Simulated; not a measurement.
The cost of calculations on CH6BFSi

CH6BFSi (SMILES BC[SiH2]F) has 10 atoms, and is taken here as neutral and with spin multiplicity 1. A run at the CCSD(T)/def2-TZVPP level (219 basis functions) took 85 s, on 2 threads of an Arm Neoverse V2. Every run below took under five minutes.

Neighbour distances include: Si–F 1.60 Å, Si–C 1.87 Å, B–C 1.54 Å, Si–H 1.48 Å. Single points, computed with an electronic-structure code. Hardware for each run: 2 threads of an Arm Neoverse V2.

Method        Basis                       Energy (hartree)  Correlation energy (hartree)  HOMO–LUMO gap (eV)  Dipole (D)  Wall time  Notes
LDA           def2-TZVPP (219 functions)  −453.52603        –                             4.88                –           1.2 s
revPBE-D4     def2-TZVPP (219 functions)  −455.92419        –                             5.30                –           2.0 s
B97M-V        def2-TZVPP (219 functions)  −455.92975        –                             5.87                –           11 s
r²SCAN-D4     def2-TZVPP (219 functions)  −455.91534        –                             5.91                0.66        4.8 s      also forces
CAM-B3LYP-D4  def2-TZVPP (219 functions)  −455.97624        –                             10.04               –           3.3 s
HSE06-D4      def2-TZVPP (219 functions)  −455.70647        –                             6.79                –           3.0 s
PBE0-D4       def2-TZVPP (219 functions)  −455.72243        –                             7.58                –           3.0 s
B2PLYP        def2-TZVPP (219 functions)  −455.78757        –                             –                   –           5.5 s      8 frozen orbitals
MP2           def2-QZVPP (421 functions)  −455.27630        −0.70212                      –                   –           25 s       8 frozen orbitals
RPA@PBE       def2-TZVPP (219 functions)  −455.61840        −1.10955                      –                   –           4.5 s      8 frozen orbitals
CCSD(T)       def2-TZVPP (219 functions)  −455.27197        −0.71528                      –                   –           85 s       8 frozen orbitals

With matching settings and hardware, B2PLYP/def2-TZVPP took about 4.4 times as long as LDA/def2-TZVPP, RPA@PBE/def2-TZVPP about 3.6 times and CCSD(T)/def2-TZVPP about 68 times. No ratio to LDA/def2-TZVPP is drawn for r²SCAN-D4/def2-TZVPP or MP2/def2-QZVPP, since the runs differ in settings.

The CCSD(T)/def2-TZVPP run was launched with:
    dft run in.yaml --threads 2 --pin off --events-out ev --progress --plain --max-ram 4352MiB

Each time is the wall time of a single run on a host shared with other jobs, which makes it rough. The times of the program are those of a development build of December 2026. Unless noted, its times include a search for a lower state from other starts. The results hold for the settings shown, and need not be converged.
